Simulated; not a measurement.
# How long does CCSD(T) take for C4H4S3?

C4H4S3 (SMILES Cc1csc(=S)s1) has 11 atoms, and is taken here as neutral and with spin multiplicity 1. A run at the CCSD(T)/def2-SVP level (130 basis functions) needed 26 s, on 2 threads of an Intel Xeon at 2.7 GHz. Every run below took under a minute.

Neighbour distances: C–S 1.64 to 1.77 Å, C–C 1.35 to 1.50 Å, C–H 1.09 to 1.10 Å. Single points, run with an electronic-structure code. Hardware for each run: 2 threads of an Intel Xeon at 2.7 GHz.
- MP2 (def2-TZVPP, 306 functions; 19 frozen orbitals): 18 s; energy −1347.61944 hartree, correlation energy −1.16488 hartree
- CCSD(T) (def2-SVP, 130 functions; 19 frozen orbitals): 26 s; energy −1346.88277 hartree, correlation energy −1.02042 hartree

No ratio is drawn from the two times, since the runs differ in settings.

Another geometry was used too. Neighbour distances: C–S 1.63 to 1.75 Å, C–C 1.34 to 1.49 Å, C–H 1.07 to 1.09 Å. Single point, computed with an electronic-structure code. Settings: def2-SVP (130 functions); no search from other starts. r²SCAN-D4 took 2.7 s on 2 threads of an Intel Xeon at 2.7 GHz. Result: energy −1348.74866 hartree.

The CCSD(T)/def2-SVP run was launched with `dft run input.yaml --threads 2 --pin off --max-ram 4350MiB --events-out events.jsonl --progress --plain --runs-dir runs`.

Each time is the wall time of a single run on a host shared with other jobs, which makes it rough. The program was a development build of December 2026, and later builds may differ in speed. Unless noted, its times include a search for a lower state from other starts. The results hold for the settings shown, and need not be converged.
